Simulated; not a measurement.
# CH2F2GeSi at 4 levels of theory: results, times and hardware

CH2F2GeSi (SMILES F[SiH](F)[CH]=[Ge]) has 7 atoms, and is taken here as neutral and with spin multiplicity 1. A run at the CCSD(T)/def2-SVP level (102 basis functions) took 32 s, on 2 threads of an AMD EPYC (Zen 3). Every run below took under a minute.

Neighbour distances include: Ge–C 1.81 Å, Si–F 1.62 to 1.65 Å, Si–C 1.81 Å, Si–H 1.48 Å. Single points, run with an electronic-structure code. Each one ran with 2 threads of an AMD EPYC (Zen 3).
- PBE0 (def2-TZVPD, 232 functions; also forces): 28 s; energy −2605.07783 hartree, HOMO–LUMO gap 4.37 eV, dipole 2.81 D
- MP2 (def2-TZVPP, 211 functions; 17 frozen orbitals): 22 s; energy −2603.42412 hartree, correlation energy −1.00057 hartree
- CCSD(T) (def2-SVP, 102 functions; 17 frozen orbitals): 32 s; energy −2602.58796 hartree, correlation energy −0.84152 hartree

No ratio to PBE0/def2-TZVPD is drawn for MP2/def2-TZVPP or CCSD(T)/def2-SVP, since the runs differ in settings.

Another geometry was used too. Neighbour distances include: Ge–C 1.83 Å, Si–F 1.61 to 1.63 Å, Si–C 1.85 Å, Si–H 1.45 Å. Single point, computed with an electronic-structure code. Settings: def2-SVP (102 functions); no search from other starts. r²SCAN-D4 took 6.3 s on 2 threads of an AMD EPYC (Zen 3). Result: energy −2604.89060 hartree.

The CCSD(T)/def2-SVP run was launched with `dft run input.yaml --threads 2 --pin off --max-ram 4350MiB --events-out events.jsonl --progress --plain --runs-dir runs`.

Each time is the wall time of a single run on a host shared with other jobs, which makes it rough. The times of the program are those of a development build of December 2026. Unless noted, its times include a search for a lower state from other starts. The results hold for the settings shown, and need not be converged.
